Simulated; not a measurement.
# C2H4Si2 at 6 levels of theory: results, times and hardware

C2H4Si2 has 8 atoms, and is taken here as neutral and with spin multiplicity 1. A run at the CCSD(T)/def2-TZVPP level (202 basis functions) finished in 49 s, on 2 threads of an Arm Neoverse V1. Every run below took under a minute.

Neighbour distances: Si–C 1.67 to 1.85 Å, Si–H 1.49 Å, C–H 1.09 Å. Single points, run with an electronic-structure code. Settings: def2-TZVPP (202 functions). Hardware for each run: 2 threads of an Arm Neoverse V1.
- PBE-D4: 2.4 s; energy −657.15212 hartree
- r²SCAN-D4: 4.8 s; energy −657.44535 hartree
- B3LYP-D4: 2.9 s; energy −657.60631 hartree
- PBE0-D4: 3.3 s; energy −657.20822 hartree, HOMO–LUMO gap 3.83 eV
- ωB97M-V: 11 s; energy −657.47097 hartree
- CCSD(T) (12 frozen orbitals): 49 s; energy −656.47742 hartree, correlation energy −0.60721 hartree

On like hardware and at like settings, r²SCAN-D4 took about 2.0 times as long as PBE-D4, ωB97M-V about 4.5 times and CCSD(T) about 21 times.

The CCSD(T) run was launched with `dft run in.yaml --threads 2 --pin off --events-out ev --progress --plain --max-ram 4352MiB`.

Each time is the wall time of a single run on a shared host, where other jobs can slow it. The program was a development build of December 2026, and later builds may differ in speed. Unless noted, its times include a search for a lower state from other starts. The results hold for the settings shown, and need not be converged.
